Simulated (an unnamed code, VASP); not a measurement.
# Timings for Mo18HS36: PBE, PBE0 and more

The system is a supercell of composition Mo18HS36 with a charge of +1 per cell. A run at the PBE0 level (55 atoms, 1×1×1 k mesh) took 12 min in VASP, on one NVIDIA H100 GPU and 4 MPI ranks on an AMD EPYC 7R13 (Zen 3).

Cell: 55 atoms, edges of 9.367, 9.367 and 12.083 Å, angles of 90°, 90° and 120°, 16.69 Å³ per atom. Single points with forces, stress and fields on a grid, computed with VASP 6.6.1. Settings: plane waves to 400 eV with PAW (H, Mo_sv, S); a 1×1×1 k mesh; no spin polarisation.
- PBE: 7.8 min with 1 MPI rank on an Intel Xeon Platinum 8375C (Ice Lake); largest force 0.024 eV/Å
- PBE0 (PRECFOCK = Fast): 12 min on one NVIDIA H100 GPU and 4 MPI ranks on an AMD EPYC 7R13 (Zen 3); largest force 0.545 eV/Å

No ratio is drawn from the two times, since the runs differ in hardware and settings. The time of PBE0 includes a first step with PBE, which took 3.8 min.

Cell: 55 atoms, edges of 9.367, 9.367 and 12.083 Å, angles of 90°, 90° and 120°, 16.69 Å³ per atom. Its atoms' positions may differ from those above. Single points with forces, run with the unnamed code. Settings: a 1×1×1 shifted k mesh; no spin polarisation. Each one ran with one NVIDIA H100 GPU and 2 threads of an AMD EPYC 7R13 (Zen 3).
- PBE (plane waves to 550 eV with PAW (an earlier set)): gap 1.49 eV, largest force 0.037 eV/Å
- r²SCAN (plane waves to 500 eV with PAW (an earlier set)): gap 1.62 eV, largest force 0.306 eV/Å

Each step of the PBE0 run was launched with `mpirun -np 4 vasp_gam > vasp.out`.

Times are wall-clock times, each measured once on a host shared with other jobs, which makes it rough. Other jobs may have used the GPU too. Gaps lie between the cell's highest filled and lowest empty level on the k mesh. The 1×1×1 mesh is coarse, and a denser one would cost more. Results belong to these settings; their convergence is not shown here.
